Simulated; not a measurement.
How long does r²SCAN take for ScHf2O2?

The system is a crystal of composition ScHf2O2. A run at the r²SCAN level (5 atoms, 12×12×12 k mesh) needed 2.0 min, on 1 thread of an AMD EPYC 7R43 (Zen 3). Every run below took under five minutes.

Starting cell: 5 atoms, space group Immm, edges of 5.620 Å, angles of 146.4°, 132.2° and 59.7°, 14.42 Å³ per atom. Relaxation of cell and atoms, computed with an electronic-structure code. Settings: plane waves to 420 eV with PAW; a 6×6×6 k mesh; no spin polarisation. PBE took 1.7 min on 1 thread of an AMD EPYC 7R43 (Zen 3). Result: relaxed volume 14.08 Å³/atom, no gap.

Another cell: 5 atoms, space group Immm, edges of 5.643 Å, angles of 146.5°, 134.2° and 57.9°, 14.09 Å³ per atom. Single point with forces and stress, run with an electronic-structure code. Settings: plane waves to 500 eV with PAW; a 12×12×12 k mesh; no spin polarisation. r²SCAN took 2.0 min on 1 thread of an AMD EPYC 7R43 (Zen 3). Result: no gap, pressure −3.3 GPa, largest force 0.027 eV/Å.

The r²SCAN run was launched with:
    dft run input.yaml --threads 1 --pin off --max-ram 2560MiB --backend cpu --events-out ev --progress --plain --runs-dir out

Times are wall-clock times, each measured once on a host shared with other jobs, which makes it rough. The times of the program are those of a development build of December 2026. The results hold for the settings shown, and need not be converged.
